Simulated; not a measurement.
The cost of calculations on BeCd15S16

The system is a supercell of composition BeCd15S16. A run at the HSE06 level (32 atoms, 1×1×1 shifted k mesh) took 1.8 min, on 8 threads of an Arm Neoverse V1, building on an earlier run.

Cell: 32 atoms, edges of 8.328, 8.328 and 13.535 Å, angles of 90°, 90° and 120°, 25.40 Å³ per atom. Single points with forces, run with an electronic-structure code. Settings: a 1×1×1 shifted k mesh; no spin polarisation. Each run used 8 threads of an Arm Neoverse V1.

Method  Basis                         Gap (eV)  Largest force (eV/Å)  Wall time  Notes
PBE     PAW (an earlier set), 550 eV  3.15      0.037                 11 s
r²SCAN  PAW (an earlier set), 500 eV  3.59      0.103                 13 s
HSE06   PAW (an earlier set), 420 eV  –         0.094                 1.8 min    started from an earlier run; also populations and analysis of states

No ratio to PBE is drawn for r²SCAN or HSE06, since the runs differ in settings. At one k point in this cell, the results of HSE06 may be off.

The HSE06 run was launched with:
    dft run input.yaml --threads 8 --pin off --max-ram 19783MiB --backend cpu --events-out ev --progress --plain --runs-dir out

Times are wall-clock times, each measured once on a shared host, where other jobs can slow it. The program was a development build of December 2026, and later builds may differ in speed. Gaps lie between the cell's highest filled and lowest empty level on the k mesh. The 1×1×1 mesh is coarse, and a denser one would cost more. Results belong to these settings; their convergence is not shown here.
